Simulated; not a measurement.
# InH2SCl3 at 2 levels of theory: results, times and hardware

InH2SCl3 has 7 atoms, and is taken here as neutral and with spin multiplicity 1. A geometry optimisation at the PBE0-D4/def2-SVP level (108 basis functions) needed 20 s, on 4 threads of an Arm Neoverse V1.

Neighbour distances at the start: In–Cl 2.32 to 2.41 Å, S–H 1.36 to 1.38 Å. No bond of normal length joins InCl3 and H2S, which come within 2.57 Å. Geometry optimisation, computed with an electronic-structure code. Settings: def2-SVP (108 functions); core potential. PBE0-D4 took 20 s on 4 threads of an Arm Neoverse V1. Result: energy −1969.15157 hartree, dipole 4.37 D.

Neighbour distances at the start: In–Cl 2.34 to 2.42 Å, S–H 1.37 to 1.39 Å. No bond of normal length joins InCl3 and H2S, which come within 2.57 Å. Geometry optimisation, run with an electronic-structure code. Settings: def2-SVP (108 functions); core potential. PBE took 20 s on 2 threads of an Arm Neoverse V2. Result: energy −1968.98998 hartree, dipole 4.28 D.

The PBE0-D4 run was launched with `dft run input.yaml --threads 4 --pin off --max-ram 5120MiB --backend cpu --events-out ev --progress --plain --runs-dir out`.

Times are wall-clock times, each measured once on a shared host, where other jobs can slow it. The times of the program are those of a development build of December 2026. Unless noted, its times include a search for a lower state from other starts. Results belong to these settings; their convergence is not shown here.
